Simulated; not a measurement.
# What r²SCAN and CCSD(T) cost for MgSiPH5

MgSiPH5 (SMILES [MgH][PH][SiH3]) has 8 atoms, and is taken here as neutral and with spin multiplicity 1. A run at the CCSD(T)/def2-TZVP level (136 basis functions) took 17 s, on 2 threads of an Intel Xeon at 2.7 GHz. Every run below took under a minute.

Neighbour distances include: Si–P 2.26 Å, Mg–P 2.45 Å, P–H 1.43 Å, Si–H 1.49 Å. Single points, computed with an electronic-structure code. Each one ran with 2 threads of an Intel Xeon at 2.7 GHz.
- PBE0 (def2-TZVPD, 166 functions; also forces): 4.5 s; energy −833.58325 hartree, HOMO–LUMO gap 5.71 eV, dipole 0.77 D
- CCSD(T) (def2-TZVP, 136 functions; 11 frozen orbitals): 17 s; energy −832.75422 hartree, correlation energy −0.54425 hartree

No ratio is drawn from the two times, since the runs differ in settings.

Another geometry was used too. Neighbour distances include: Si–P 2.21 Å, Mg–P 2.41 Å, P–H 1.40 Å, Si–H 1.46 to 1.49 Å. Single point, computed with an electronic-structure code. Settings: def2-SVP (79 functions); no search from other starts. r²SCAN-D4 took 1.4 s on 2 threads of an Intel Xeon at 2.7 GHz. Result: energy −833.56631 hartree.

The CCSD(T)/def2-TZVP run was launched with `dft run input.yaml --threads 2 --pin off --max-ram 4350MiB --events-out events.jsonl --progress --plain --runs-dir runs`.

Each time is the wall time of a single run on a host shared with other jobs, which makes it rough. The times of the program are those of a development build of December 2026. Unless noted, its times include a search for a lower state from other starts. Results belong to these settings; their convergence is not shown here.
